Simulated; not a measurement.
# AlSiHSO: results and run times by method

AlSiHSO (SMILES [O]1[AlH-]2[S+]=[Si]12) has 5 atoms, and is taken here as neutral and with spin multiplicity 3, which need not be its ground state. A run at the CCSD(T)/def2-TZVP level (148 basis functions) finished in 2.0 min, on 1 thread of an Arm Neoverse V1. Every run below took under five minutes.

Neighbour distances include: Si–S 2.23 Å, Al–S 2.22 Å, Al–Si 2.59 Å, Si–O 1.70 Å. Single point, run with an electronic-structure code. Settings: def2-TZVP (148 functions); unrestricted. CCSD(T) (16 frozen orbitals) took 2.0 min on 1 thread of an Arm Neoverse V1. Result: energy −1004.54808 hartree, correlation energy −0.59393 hartree.

Another geometry was used too. Neighbour distances include: Si–S 2.27 Å, Al–S 2.18 Å, Al–Si 2.64 Å, Si–O 1.69 Å. Single point, computed with an electronic-structure code. Settings: def2-TZVPD (181 functions); unrestricted. PBE0 took 15 s on 1 thread of an Arm Neoverse V1. Result: energy −1005.58782 hartree.

The CCSD(T)/def2-TZVP run was launched with `dft run input.yaml --threads 1 --pin off --max-ram 2610MiB --events-out events.jsonl --progress --plain --runs-dir runs`.

Times are wall-clock times, each measured once on a host shared with other jobs, which makes it rough. The times of the program are those of a development build of December 2026. Unless noted, its times include a search for a lower state from other starts. The results hold for the settings shown, and need not be converged.
